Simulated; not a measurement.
# How long does r²SCAN take for Mo20?

The system is a slab of composition Mo20. A run at the r²SCAN level (20 atoms, 5×5×1 k mesh) finished in 12 s, on one NVIDIA H100 GPU and 2 threads of an AMD EPYC 7R13 (Zen 3). Every run below took under a minute.

Cell: 20 atoms, edges of 6.300, 6.300 and 22.800 Å, angles of 90°. Single points with forces, run with an electronic-structure code. Settings: a 5×5×1 k mesh; no spin polarisation. Each one ran with one NVIDIA H100 GPU and 2 threads of an AMD EPYC 7R13 (Zen 3).

| Method | Basis | Gap (eV) | Largest force (eV/Å) | Wall time |
| --- | --- | --- | --- | --- |
| PBE | PAW, 420 eV | none | 1.418 | 8.0 s |
| RPBE | PAW, 420 eV | none | 1.440 | 5.7 s |
| r²SCAN | PAW, 500 eV | none | 1.542 | 12 s |

No ratio to PBE is drawn for r²SCAN, since the runs differ in settings. The forces show that the atoms are well away from equilibrium. A busy host probably lengthened the runs of PBE and r²SCAN.

Each time is the wall time of a single run on a host shared with other jobs, which makes it rough. Other jobs may have used the GPU too. The times of the program are those of a development build of December 2026. The results hold for the settings shown, and need not be converged.
